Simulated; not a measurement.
# C2H6BrIn at 10 levels of theory: results, times and hardware

C2H6BrIn has 10 atoms, and is taken here as neutral and with spin multiplicity 1. A run at the CCSD(T)/def2-TZVP level (196 basis functions) finished in 1.9 min, on 4 threads of an Arm Neoverse V2, building on an earlier run. Every run below took under five minutes.

Neighbour distances: In–Br 2.53 Å, In–C 2.16 Å, C–H 1.10 Å. Single points, run with an electronic-structure code. Settings: no search from other starts. Each run used 4 threads of an Arm Neoverse V2.

| Method | Basis | Energy (hartree) | Correlation energy (hartree) | HOMO–LUMO gap (eV) | Wall time | Notes |
| --- | --- | --- | --- | --- | --- | --- |
| PBE-D4 | def2-TZVP (196 functions) | −2843.70260 | – | 4.15 | 1.9 s | core potential; started from an earlier run |
| B97M-V | def2-TZVP (196 functions) | −2843.73807 | – | 4.50 | 8.5 s | core potential; started from an earlier run |
| r²SCAN-D4 | def2-TZVP (196 functions) | −2844.20670 | – | 4.67 | 4.3 s | core potential; started from an earlier run |
| HF | STO-3G (61 functions) | −8305.94861 | – | 12.64 | 0.35 s |  |
| B3LYP-D4 | def2-TZVP (196 functions) | −2844.31450 | – | 5.53 | 3.4 s | core potential; started from an earlier run |
| HSE06-D4 | def2-TZVP (196 functions) | −2843.80496 | – | 5.30 | 3.9 s | core potential; started from an earlier run |
| PBE0-D4 | def2-TZVP (196 functions) | −2843.80733 | – | 6.06 | 3.7 s | core potential; started from an earlier run |
| B2PLYP | def2-TZVP (196 functions) | −2843.51840 | – | – | 6.0 s | 15 frozen orbitals; core potential; started from an earlier run |
| RPA@PBE | def2-TZVP (196 functions) | −2842.28403 | −1.39583 | – | 5.5 s | 15 frozen orbitals; core potential; started from an earlier run |
| CCSD(T) | def2-TZVP (196 functions) | −2841.90970 | −0.96668 | – | 1.9 min | 15 frozen orbitals; core potential; started from an earlier run |

No ratio to PBE-D4/def2-TZVP is drawn for the higher levels, because of a start from an earlier run.

The CCSD(T)/def2-TZVP run was launched with `dft run in.yaml --threads 4 --pin off --events-out ev --progress --plain --max-ram 3916MiB`.

Each time is the wall time of a single run on a shared host, where other jobs can slow it. The program was a development build of December 2026, and later builds may differ in speed. Results belong to these settings; their convergence is not shown here.
